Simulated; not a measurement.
# How long does B3LYP take for C3Cl?

C3Cl has 4 atoms, and is taken here as neutral and with spin multiplicity 2. A run at the B3LYP-D4/def2-TZVPP level (135 basis functions) needed 11 s, on 2 threads of an Intel Xeon Platinum 8175M (Skylake). Every run below took under a minute.

Neighbour distances: C–Cl 1.55 Å, C–C 1.27 Å. No bond of normal length joins CCl and C2, which come within 2.36 Å. Single points, run with an electronic-structure code. Settings: def2-TZVPP (135 functions); unrestricted. Each one ran with 2 threads of an Intel Xeon Platinum 8175M (Skylake).

| Method | Energy (hartree) | Wall time |
| --- | --- | --- |
| PBE-D4 | −573.81813 | 13 s |
| r²SCAN-D4 | −574.03799 | 22 s |
| B3LYP-D4 | −574.15228 | 11 s |
| PBE0-D4 | −573.83019 | 16 s |
| ωB97M-V | −574.06006 | 38 s |

No ratio to PBE-D4 is drawn for the higher levels, because of searches for a lower state. ⟨S²⟩ of the unrestricted determinant reaches 1.11, against 0.75 for a pure spin state.

The B3LYP-D4 run was launched with `dft run in.yaml --threads 2 --pin off --events-out ev --progress --plain --max-ram 4352MiB`.

Each time is the wall time of a single run on a shared host, where other jobs can slow it. The times of the program are those of a development build of December 2026. Unless noted, its times include a search for a lower state from other starts. Results belong to these settings; their convergence is not shown here.
